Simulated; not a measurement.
# Ba2NF at 5 levels of theory: results, times and hardware

The system is a crystal of composition Ba2NF. A run at the HSE06 level (8 atoms, 4×4×4 k mesh) took 8.8 min, on 4 threads of an Intel Xeon at 2.5 GHz (Skylake/Cascade Lake). Every run below took under ten minutes.

Cell: 8 atoms, space group I4_1/amd, edges of 7.008 Å, angles of 132.2°, 132.2° and 69.9°, 23.16 Å³ per atom. Single points with forces, stress and bands on a path, run with an electronic-structure code. Settings: no spin polarisation. Each one ran with 4 threads of an Intel Xeon at 2.5 GHz (Skylake/Cascade Lake).

| Method | Basis | k mesh | Gap (eV) | Pressure (GPa) | Largest force (eV/Å) | Wall time | Notes |
| --- | --- | --- | --- | --- | --- | --- | --- |
| PBE | PAW, 420 eV | 6×6×6 | 0.38 | 1.0 | 0.035 | 17 s |  |
| r²SCAN | PAW, 500 eV | 6×6×6 | 0.55 | 0.0 | 0.000 | 24 s |  |
| HSE06 | PAW, 420 eV | 4×4×4 | 1.16 | 0.0 | 0.114 | 8.8 min | also fields on a grid |
| PBE0 | PAW, 420 eV | 4×4×4 | 1.85 | −0.1 | 0.101 | 9.1 min |  |

No ratio to PBE is drawn for r²SCAN, HSE06 or PBE0, since the runs differ in settings.

Starting cell: 8 atoms, space group I4_1/amd, edges of 6.963 Å, angles of 132.6°, 132.6° and 69.3°, 22.45 Å³ per atom. Relaxation of cell and atoms, computed with an electronic-structure code. Settings: plane waves to 500 eV with PAW; a 6×6×6 k mesh; no spin polarisation. r²SCAN+rVV10 took 1.8 min on 2 threads of an AMD EPYC 7R13 (Zen 3). Result: relaxed volume 22.71 Å³/atom, gap 0.43 eV.

The HSE06 run was launched with `dft run input.yaml --threads 4 --pin off --max-ram 5529MiB --backend cpu --events-out ev --progress --plain --runs-dir out`.

Each time is the wall time of a single run on a shared host, where other jobs can slow it. The times of the program are those of a development build of December 2026. Gaps are read on the k mesh, which can miss the band edges. The results hold for the settings shown, and need not be converged.
